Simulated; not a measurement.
# C3H5N: results and run times by method

C3H5N (SMILES C1=CNC1) has 9 atoms, and is taken here as neutral and with spin multiplicity 1. A run at the CCSD(T)/def2-TZVPP level (194 basis functions) finished in 97 s, on 2 threads of an Arm Neoverse N1. Every run below took under five minutes.

Neighbour distances: C–N 1.42 to 1.49 Å, C–C 1.34 to 1.51 Å, N–H 1.01 Å, C–H 1.08 to 1.09 Å. Single points, run with an electronic-structure code. Each run used 2 threads of an Arm Neoverse N1.

| Method | Basis | Energy (hartree) | Correlation energy (hartree) | HOMO–LUMO gap (eV) | Dipole (D) | Wall time | Notes |
| --- | --- | --- | --- | --- | --- | --- | --- |
| LDA | def2-TZVPP (194 functions) | −170.53185 | – | 4.65 | – | 1.8 s |  |
| revPBE-D4 | def2-TZVPP (194 functions) | −172.04322 | – | 4.71 | – | 3.1 s |  |
| B97M-V | def2-TZVPP (194 functions) | −172.06273 | – | 5.21 | – | 15 s |  |
| r²SCAN-D4 | def2-TZVPP (194 functions) | −171.96530 | – | 5.12 | 1.05 | 8.0 s | also forces |
| BHLYP-D4 | def2-TZVPP (194 functions) | −171.96356 | – | 8.96 | – | 4.0 s |  |
| HSE06-D4 | def2-TZVPP (194 functions) | −171.85776 | – | 6.08 | – | 4.4 s |  |
| PBE0-D4 | def2-TZVPP (194 functions) | −171.86780 | – | 6.87 | – | 4.1 s |  |
| PBE-QIDH | def2-TZVPP (194 functions) | −171.83385 | – | – | – | 8.0 s | 4 frozen orbitals |
| MP2 | def2-QZVPP (378 functions) | −171.69617 | −0.74037 | – | – | 32 s | 4 frozen orbitals |
| RPA@PBE | def2-TZVPP (194 functions) | −172.03054 | −1.12170 | – | – | 8.0 s | 4 frozen orbitals |
| CCSD(T) | def2-TZVPP (194 functions) | −171.70142 | −0.75353 | – | – | 97 s | 4 frozen orbitals |

At the same numerical settings on the same kind of machine, PBE-QIDH/def2-TZVPP took about 4.5 times as long as LDA/def2-TZVPP, RPA@PBE/def2-TZVPP about 4.5 times and CCSD(T)/def2-TZVPP about 54 times. No ratio to LDA/def2-TZVPP is drawn for r²SCAN-D4/def2-TZVPP or MP2/def2-QZVPP, since the runs differ in settings.

The CCSD(T)/def2-TZVPP run was launched with `dft run in.yaml --threads 2 --pin off --events-out ev --progress --plain --max-ram 4352MiB`.

Each time is the wall time of a single run on a shared host, where other jobs can slow it. The times of the program are those of a development build of December 2026. Unless noted, its times include a search for a lower state from other starts. Results belong to these settings; their convergence is not shown here.
